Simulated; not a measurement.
# The cost of calculations on CH5NO2Si

CH5NO2Si has 10 atoms, and is taken here with a charge of +1 and with spin multiplicity 2. A run at the B3LYP5/def2-SVP level (99 basis functions) needed 2.7 s, on 4 threads of an Intel Xeon Platinum 8375C (Ice Lake).

Neighbour distances include: Si–O 1.63 Å, Si–N 1.68 Å, Si–C 1.80 Å, C–O 1.52 Å. Single points with forces, computed with an electronic-structure code. Settings: unrestricted. Hardware for each run: 4 threads of an Intel Xeon Platinum 8375C (Ice Lake).

| Method | Basis | Energy (hartree) | Wall time | Notes |
| --- | --- | --- | --- | --- |
| RPBE | def2-TZVP (191 functions) | −535.63368 | 9.0 s | density fitting |
| B3LYP5 | def2-SVP (99 functions) | −535.08872 | 2.7 s |  |

No ratio is drawn from the two times, since the runs differ in settings.

The B3LYP5/def2-SVP run was launched with `dft run in.yaml --threads 4 --pin off --events-out ev --progress --plain --max-ram 10444MiB`.

Times are wall-clock times, each measured once on a host shared with other jobs, which makes it rough. The program was a development build of December 2026, and later builds may differ in speed. Unless noted, its times include a search for a lower state from other starts. The results hold for the settings shown, and need not be converged.
